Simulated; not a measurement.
# CHBFSi at 6 levels of theory: results, times and hardware

CHBFSi has 5 atoms, and is taken here as neutral and with spin multiplicity 2. A run at the CCSD(T)/def2-TZVPP level (149 basis functions) needed 20 s, on 2 threads of an Intel Xeon at 2.6 GHz. Every run below took under a minute.

Neighbour distances include: Si–C 1.73 Å, B–Si 1.97 Å, C–F 1.32 Å, B–C 1.50 Å. Single points, computed with an electronic-structure code. Settings: def2-TZVPP (149 functions); unrestricted. Hardware for each run: 2 threads of an Intel Xeon at 2.6 GHz.

| Method | Energy (hartree) | Correlation energy (hartree) | Wall time | Notes |
| --- | --- | --- | --- | --- |
| PBE-D4 | −452.52769 | – | 2.8 s |  |
| r²SCAN-D4 | −452.74364 | – | 3.8 s |  |
| B3LYP-D4 | −452.87594 | – | 2.8 s |  |
| PBE0-D4 | −452.55226 | – | 2.8 s |  |
| ωB97M-V | −452.77912 | – | 8.5 s |  |
| CCSD(T) | −452.08956 | −0.63293 | 20 s | 8 frozen orbitals |

No ratio to PBE-D4 is drawn for the higher levels, because of different settings or searches for a lower state.

The CCSD(T) run was launched with `dft run in.yaml --threads 2 --pin off --events-out ev --progress --plain --max-ram 4352MiB`.

Times are wall-clock times, each measured once on a shared host, where other jobs can slow it. The program was a development build of December 2026, and later builds may differ in speed. Unless noted, its times include a search for a lower state from other starts. The results hold for the settings shown, and need not be converged.
